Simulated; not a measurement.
# Timings for C4H5Cl: PBE, CCSD(T) and more

C4H5Cl (SMILES C=C=CCCl) has 10 atoms, and is taken here as neutral and with spin multiplicity 1. A run at the CCSD(T)/def2-TZVPP level (236 basis functions) took 1.7 min, on 4 threads of an Arm Neoverse V1. Every run below took under five minutes.

Neighbour distances: C–Cl 1.80 Å, C–C 1.30 to 1.49 Å, C–H 1.09 Å. Single points, run with an electronic-structure code. Each one ran with 4 threads of an Arm Neoverse V1.

| Method | Basis | Energy (hartree) | Correlation energy (hartree) | HOMO–LUMO gap (eV) | Dipole (D) | Wall time | Notes |
| --- | --- | --- | --- | --- | --- | --- | --- |
| PBE-D4 | def2-TZVPP (236 functions) | −615.25303 | – | 5.23 | 1.95 | 2.1 s | also forces |
| r²SCAN-D4 | def2-TZVPP (236 functions) | −615.51686 | – | 5.67 | 2.07 | 4.0 s | also forces |
| PBE0-D4 | def2-TZVPP (236 functions) | −615.30388 | – | 7.42 | – | 2.4 s |  |
| ωB97M-V | def2-TZVPP (236 functions) | −615.54534 | – | 11.71 | 2.02 | 9.0 s | also forces |
| ωB97X-V | def2-TZVPP (236 functions) | −615.52531 | – | 11.97 | – | 6.5 s |  |
| B2PLYP | def2-TZVPP (236 functions) | −615.36881 | – | – | – | 4.3 s | 9 frozen orbitals |
| MP2 | def2-QZVPP (448 functions) | −614.79774 | −0.88843 | – | – | 18 s | 9 frozen orbitals |
| CCSD(T) | def2-TZVPP (236 functions) | −614.80477 | −0.91494 | – | – | 1.7 min | 9 frozen orbitals |

On like hardware and at like settings, r²SCAN-D4/def2-TZVPP took about 1.9 times as long as PBE-D4/def2-TZVPP, and ωB97M-V/def2-TZVPP about 4.4 times. No ratio to PBE-D4/def2-TZVPP is drawn for the other higher levels, since the runs differ in settings.

The CCSD(T)/def2-TZVPP run was launched with `dft run in.yaml --threads 4 --pin off --events-out ev --progress --plain --max-ram 10444MiB`.

Times are wall-clock times, each measured once on a shared host, where other jobs can slow it. The program was a development build of December 2026, and later builds may differ in speed. Unless noted, its times include a search for a lower state from other starts. The results hold for the settings shown, and need not be converged.
